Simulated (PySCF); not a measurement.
# What PBE and B3LYP cost for Si2AsNH8

Si2AsNH8 (SMILES N[SiH2][AsH][SiH3]) has 12 atoms, and is taken here as neutral and with spin multiplicity 1. An NMR calculation at the B3LYP/pcSseg-2 level (297 basis functions) took 66 s in PySCF, on 1 thread of an Arm Neoverse V1.

Neighbour distances include: Si–As 2.36 to 2.39 Å, Si–N 1.73 Å, As–H 1.53 Å, Si–H 1.49 to 1.50 Å. NMR calculations, computed with PySCF 2.14.0 (with in-house routines). Settings: pcSseg-2 (297 functions); density fitting. Each run used 1 thread of an Arm Neoverse V1.

| Method | Mean H shielding (ppm) | HOMO–LUMO gap (eV) | Wall time |
| --- | --- | --- | --- |
| OPBE | 27.98 | 4.90 | 74 s |
| PBE | 27.91 | 4.73 | 62 s |
| B3LYP | 28.27 | 6.20 | 66 s |
| PBE0 | 28.07 | 6.63 | 71 s |
| WP04 | 28.88 | 6.13 | 62 s |

On like hardware and at like settings, PBE0 took about 1.1 times as long as PBE.

Each time is the wall time of a single run on a host shared with other jobs, which makes it rough. Results belong to these settings; their convergence is not shown here.
